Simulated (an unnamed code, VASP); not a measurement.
# How long does r²SCAN take for LaCuTe2?

The system is a crystal of composition LaCuTe2. A relaxation of cell and atoms at the r²SCAN+rVV10 level (8 atoms, 6×6×6 k mesh) finished in 2.3 min in the unnamed code, on 4 threads of an Arm Neoverse V2.

Starting cell: 8 atoms, space group I4_1/amd, edges of 7.243 Å, angles of 128°, 128° and 76.6°, 28.62 Å³ per atom. Relaxation of cell and atoms, run with the unnamed code. Settings: plane waves to 500 eV with PAW; a 6×6×6 k mesh; no spin polarisation. r²SCAN+rVV10 took 2.3 min on 4 threads of an Arm Neoverse V2. Result: relaxed volume 29.57 Å³/atom, gap 0.43 eV.

The cell is the same as at the start above. Single point with forces, stress and fields on a grid, computed with VASP 6.6.1. Settings: plane waves to 600 eV with PAW (Cu, La, Te); a 6×6×6 k mesh; no spin polarisation; PBEsol. Result: gap 0.16 eV, pressure 0.0 GPa, largest force 0.015 eV/Å.

The r²SCAN+rVV10 run was launched with `dft run input.yaml --threads 4 --pin off --max-ram 4608MiB --backend cpu --events-out ev --progress --plain --runs-dir out`.

Each time is the wall time of a single run on a host shared with other jobs, which makes it rough. The times of the unnamed code are those of a development build of December 2026. Gaps are read on the k mesh, which can miss the band edges. The results hold for the settings shown, and need not be converged.
